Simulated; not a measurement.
# B32P31Br: results and run times by method

The system is a supercell of composition B32P31Br with a charge of +2 per cell. A run at the HSE06 level (64 atoms, 1×1×1 shifted k mesh) needed 91 s, on 7 threads of an Arm Neoverse V2. Every run below took under five minutes.

Cell: 64 atoms, edges of 9.040 Å, angles of 90°, 11.54 Å³ per atom. Single point with forces, populations and analysis of states, computed with an electronic-structure code. Settings: plane waves to 420 eV with PAW; a 1×1×1 shifted k mesh; no spin polarisation; symmetry off. HSE06 took 91 s on 7 threads of an Arm Neoverse V2. Result: largest force 0.060 eV/Å.

At one k point in this cell, the results of HSE06 may be off.

Starting cell: 64 atoms, edges of 9.040 Å, angles of 90°, 11.54 Å³ per atom. Its atoms' positions may differ from those above. Relaxation of the atoms, computed with an electronic-structure code. Further output: populations. Settings: plane waves to 420 eV with PAW; a 1×1×1 shifted k mesh; no spin polarisation; symmetry off. PBEsol took 20 s on 7 threads of an Arm Neoverse V2. Result: gap 1.40 eV.

The HSE06 run was launched with `dft run in.yaml --threads 7 --pin off --max-ram 13300MiB --runs-dir r --events-out ev --progress --plain`.

Times are wall-clock times, each measured once on a host shared with other jobs, which makes it rough. The times of the program are those of a development build of December 2026. Gaps lie between the cell's highest filled and lowest empty level on the k mesh. Results belong to these settings; their convergence is not shown here.
